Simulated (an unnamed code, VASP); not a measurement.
Timings for RbK2Cl3: PBEsol and r²SCAN

The system is a crystal of composition RbK2Cl3. A relaxation of cell and atoms at the r²SCAN+rVV10 level (6 atoms, 8×8×8 k mesh) needed 2.8 min in the unnamed code, on 2 threads of an Arm Neoverse V2.

Starting cell: 6 atoms, space group Immm, edges of 9.427 Å, angles of 155.1°, 144° and 44.3°, 34.44 Å³ per atom. Relaxation of cell and atoms, run with the unnamed code. Settings: plane waves to 500 eV with PAW; an 8×8×8 k mesh; no spin polarisation. r²SCAN+rVV10 took 2.8 min on 2 threads of an Arm Neoverse V2. Result: relaxed volume 33.61 Å³/atom, gap 4.27 eV.

The cell is the same as at the start above. Single point with forces, stress and fields on a grid, computed with VASP 6.6.1. Settings: plane waves to 500 eV with PAW (Cl, K_sv, Rb_sv); a 6×6×6 k mesh; no spin polarisation; PBEsol. Result: gap 3.79 eV, pressure 0.0 GPa, largest force 0.009 eV/Å.

The r²SCAN+rVV10 run was launched with:
    dft run input.yaml --threads 2 --pin off --max-ram 2211MiB --backend cpu --events-out ev --progress --plain --runs-dir out

Each time is the wall time of a single run on a shared host, where other jobs can slow it. The times of the unnamed code are those of a development build of December 2026. Gaps are read on the k mesh, which can miss the band edges. Results belong to these settings; their convergence is not shown here.
